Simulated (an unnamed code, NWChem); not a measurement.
# C2H3BCl: results and run times by method

C2H3BCl has 7 atoms, and is taken here with a charge of −1 and with spin multiplicity 1. A run at the CCSD(T)/def2-TZVPPD level (213 basis functions) finished in 72 s in the unnamed code, on 2 threads of an Arm Neoverse V2.

Neighbour distances include: B–Cl 1.94 Å, C–C 1.21 Å, B–C 1.57 Å, C–H 1.06 Å. Single points, run with the unnamed code. Settings: def2-TZVPPD (213 functions). Each run used 2 threads of an Arm Neoverse V2.

| Method | Energy (hartree) | Correlation energy (hartree) | HOMO–LUMO gap (eV) | Wall time | Notes |
| --- | --- | --- | --- | --- | --- |
| PBE-D4 | −562.82109 | – | – | 2.2 s |  |
| r²SCAN-D4 | −563.05617 | – | – | 4.3 s |  |
| B3LYP-D4 | −563.18987 | – | – | 3.8 s |  |
| PBE0-D4 | −562.86900 | – | 5.96 | 3.3 s |  |
| ωB97M-V | −563.08383 | – | – | 11 s |  |
| CCSD(T) | −562.42535 | −0.69470 | – | 72 s | 8 frozen orbitals |

On like hardware and at like settings, r²SCAN-D4 took about 1.9 times as long as PBE-D4, ωB97M-V about 4.7 times and CCSD(T) about 32 times.

Another geometry was used too. Neighbour distances include: B–Cl 1.92 Å, C–C 1.20 Å, B–C 1.56 Å, C–H 1.06 Å. Single points with forces, run with NWChem 7.3.0. Hardware for each run: 1 thread of an Intel Xeon Platinum 8488C (Sapphire Rapids).

| Method | Basis | Energy (hartree) | HOMO–LUMO gap (eV) |
| --- | --- | --- | --- |
| PBE | 6-311+G** (114 functions) | −562.80046 | 4.20 |
| HF | def2-SVP (75 functions) | −561.45015 | 14.35 |
| PBE0 | def2-SVP (75 functions) | −562.58101 | – |

No ratio to PBE/6-311+G** is drawn for PBE0/def2-SVP, since the runs differ in settings.

The CCSD(T)/def2-TZVPPD run was launched with `dft run in.yaml --threads 2 --pin off --events-out ev --progress --plain --max-ram 4352MiB`.

Each time is the wall time of a single run on a shared host, where other jobs can slow it. The times of the unnamed code are those of a development build of December 2026. Unless noted, its times include a search for a lower state from other starts. The results hold for the settings shown, and need not be converged.
